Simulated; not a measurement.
# Ni16GeSi14: results and run times by method

The system is a supercell of composition Ni16GeSi14. A run at the r²SCAN level (31 atoms, 3×2×3 k mesh) finished in 62 s, on 8 threads of an Arm Neoverse V2. Every run below took under five minutes.

Cell: 31 atoms, edges of 8.324 Å, angles of 103.8°, 131.8° and 95.5°, 12.61 Å³ per atom. Single points with forces, run with an electronic-structure code. Settings: a 3×2×3 k mesh; no spin polarisation. Each run used 8 threads of an Arm Neoverse V2.

| Method | Basis | Gap (eV) | Largest force (eV/Å) | Wall time |
| --- | --- | --- | --- | --- |
| LDA | PAW (an earlier set), 420 eV | none | 0.284 | 20 s |
| PBEsol | PAW (an earlier set), 420 eV | none | 0.109 | 21 s |
| r²SCAN | PAW (an earlier set), 500 eV | none | 0.244 | 62 s |

No ratio to LDA is drawn for r²SCAN, since the runs differ in settings.

The r²SCAN run was launched with `dft run input.yaml --threads 8 --pin off --max-ram 19783MiB --backend cpu --events-out ev --progress --plain --runs-dir out`.

Times are wall-clock times, each measured once on a host shared with other jobs, which makes it rough. The times of the program are those of a development build of December 2026. The results hold for the settings shown, and need not be converged.
